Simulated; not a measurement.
# What PBE and CCSD(T) cost for CHAuO2

CHAuO2 has 5 atoms, and is taken here with a charge of +1 and with spin multiplicity 2. A run at the CCSD(T)/def2-TZVPP level (163 basis functions) took 6.5 min, on 4 threads of an Arm Neoverse V1, building on an earlier run.

Neighbour distances: Au–O 1.94 Å, Au–C 1.86 Å, C–O 1.15 Å, O–H 0.97 Å. Single points, computed with an electronic-structure code. Settings: no search from other starts; core potential. Each one ran with 4 threads of an Arm Neoverse V1.

| Method | Basis | Energy (hartree) | Correlation energy (hartree) | Wall time | Notes |
| --- | --- | --- | --- | --- | --- |
| PBE-D4 | def2-TZVP (139 functions) | −324.48950 | – | 2.8 s | unrestricted; started from an earlier run |
| r²SCAN-D4 | def2-TZVP (139 functions) | −324.61031 | – | 4.1 s | unrestricted; started from an earlier run |
| B3LYP | def2-SVP (79 functions) | −324.44382 | – | 1.9 s | restricted open-shell; also forces |
| PBE0-D4 | def2-TZVP (139 functions) | −324.42767 | – | 2.8 s | unrestricted; started from an earlier run |
| CCSD(T) | def2-TZVPP (163 functions) | −323.96442 | −1.20170 | 6.5 min | 3 frozen orbitals; unrestricted; started from an earlier run |

No ratio to PBE-D4/def2-TZVP is drawn for the higher levels, because of different settings or a start from an earlier run.

The CCSD(T)/def2-TZVPP run was launched with `dft run in.yaml --threads 4 --pin off --events-out ev --progress --plain --max-ram 3916MiB`.

Times are wall-clock times, each measured once on a shared host, where other jobs can slow it. The times of the program are those of a development build of December 2026. Results belong to these settings; their convergence is not shown here.
